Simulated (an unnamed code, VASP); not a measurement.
# How long does r²SCAN take for FeGa47N48?

The system is a supercell of composition FeGa47N48. A run at the r²SCAN level (96 atoms, 1×1×1 shifted k mesh) finished in 10 s in the unnamed code, on one NVIDIA GB300 GPU and 32 threads of an Arm Neoverse V2.

Cell: 96 atoms, edges of 9.548, 11.025 and 10.371 Å, angles of 90°, 11.37 Å³ per atom. Single point with forces, populations and analysis of states, run with the unnamed code. Settings: plane waves to 500 eV with PAW; a 1×1×1 shifted k mesh; spin-polarised; symmetry off. r²SCAN took 10 s on one NVIDIA GB300 GPU and 32 threads of an Arm Neoverse V2. Result: gap 2.12 eV, largest force 0.218 eV/Å, net moment 5.00 μB.

Another structure of this composition: 96 atoms, edges of 9.567, 11.047 and 10.370 Å, angles of 90°, 11.42 Å³ per atom. Single point with forces, stress and populations, run with VASP 6.6.1. Settings: plane waves to 520 eV with PAW (Fe, Ga_d, N); a 1×1×1 k mesh; spin-polarised; total moment held; PBE+U (U = 4 eV on Fe). Result: pressure 5.4 GPa, largest force 0.135 eV/Å, net moment 5.00 μB.

A busy host probably lengthened the run of PBE+U.

The r²SCAN run was launched with `dft run in.yaml --threads 32 --pin off --max-ram 171000MiB --runs-dir r --events-out ev --progress --plain --backend cuda --devices 0,`.

Times are wall-clock times, each measured once on a host shared with other jobs, which makes it rough. Other jobs may have used the GPU too. The unnamed code was a development build of December 2026, and later builds may differ in speed. With spin, its times can include a search for a lower state. Gaps lie between the cell's highest filled and lowest empty level on the k mesh. The results hold for the settings shown, and need not be converged.
